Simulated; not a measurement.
# Timings for C5H8OSSi: r²SCAN, CCSD(T) and more

C5H8OSSi has 16 atoms, and is taken here as neutral and with spin multiplicity 1. A run at the CCSD(T)/def2-SVP level (160 basis functions) needed 54 s, on 4 threads of an Arm Neoverse V1. Every run below took under a minute.

Neighbour distances include: C–S 1.62 Å, Si–O 1.74 Å, Si–C 1.90 to 2.30 Å, C–O 1.36 Å. Single points, computed with an electronic-structure code. Each one ran with 4 threads of an Arm Neoverse V1.

| Method | Basis | Energy (hartree) | Correlation energy (hartree) | Wall time | Notes |
| --- | --- | --- | --- | --- | --- |
| MP2 | def2-TZVPP (382 functions) | −956.77073 | −1.33924 | 17 s | 16 frozen orbitals |
| CCSD(T) | def2-SVP (160 functions) | −956.07256 | −1.19216 | 54 s | 16 frozen orbitals |

No cost ratio is given, since the runs differ in settings.

Another geometry was used too. Neighbour distances include: C–S 1.61 Å, Si–O 1.69 Å, Si–C 1.93 to 2.29 Å, C–O 1.35 Å. Single point, run with an electronic-structure code. Settings: def2-SVP (160 functions); no search from other starts. r²SCAN-D4 took 2.8 s on 4 threads of an Arm Neoverse V1. Result: energy −957.61540 hartree.

The CCSD(T)/def2-SVP run was launched with `dft run input.yaml --threads 4 --pin off --max-ram 7830MiB --events-out events.jsonl --progress --plain --runs-dir runs`.

Each time is the wall time of a single run on a shared host, where other jobs can slow it. The program was a development build of December 2026, and later builds may differ in speed. Unless noted, its times include a search for a lower state from other starts. Results belong to these settings; their convergence is not shown here.
